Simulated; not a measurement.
# What PBE and CCSD(T) cost for CH6Si2Te

CH6Si2Te (SMILES [SiH3]C1[SiH2][Te]1) has 10 atoms, and is taken here as neutral and with spin multiplicity 1. A run at the CCSD(T)/def2-TZVPP level (249 basis functions) needed 2.7 min, on 4 threads of an Arm Neoverse V2. Every run below took under five minutes.

Neighbour distances include: Si–Te 2.43 Å, C–Te 2.24 Å, Si–C 1.84 to 1.86 Å, Si–H 1.48 to 1.49 Å. Single points, run with an electronic-structure code. Settings: core potential. Hardware for each run: 4 threads of an Arm Neoverse V2.

| Method | Basis | Energy (hartree) | Correlation energy (hartree) | HOMO–LUMO gap (eV) | Dipole (D) | Wall time | Notes |
| --- | --- | --- | --- | --- | --- | --- | --- |
| PBE-D4 | def2-TZVPP (249 functions) | −888.39642 | – | 3.07 | 1.16 | 2.4 s | also forces |
| r²SCAN-D4 | def2-TZVPP (249 functions) | −888.78453 | – | 3.44 | 1.31 | 5.0 s | also forces |
| B3LYP-D4 | def2-TZVPP (249 functions) | −888.90676 | – | 4.47 | 1.31 | 5.5 s | also forces |
| PBE0-D4 | def2-TZVPP (249 functions) | −888.47986 | – | 4.88 | – | 3.3 s |  |
| ωB97X-V | def2-TZVPP (249 functions) | −888.63613 | – | 9.04 | – | 9.0 s |  |
| B2PLYP | def2-TZVPP (249 functions) | −888.29564 | – | – | – | 6.5 s | 15 frozen orbitals |
| MP2 | def2-QZVPP (459 functions) | −887.35589 | −1.07607 | – | – | 20 s | 15 frozen orbitals |
| CCSD(T) | def2-TZVPP (249 functions) | −887.19181 | −0.93343 | – | – | 2.7 min | 15 frozen orbitals |

With matching settings and hardware, r²SCAN-D4/def2-TZVPP took about 2.1 times as long as PBE-D4/def2-TZVPP, and B3LYP-D4/def2-TZVPP about 2.3 times. No ratio to PBE-D4/def2-TZVPP is drawn for the other higher levels, since the runs differ in settings.

The CCSD(T)/def2-TZVPP run was launched with `dft run in.yaml --threads 4 --pin off --events-out ev --progress --plain --max-ram 10444MiB`.

Each time is the wall time of a single run on a host shared with other jobs, which makes it rough. The program was a development build of December 2026, and later builds may differ in speed. Unless noted, its times include a search for a lower state from other starts. The results hold for the settings shown, and need not be converged.
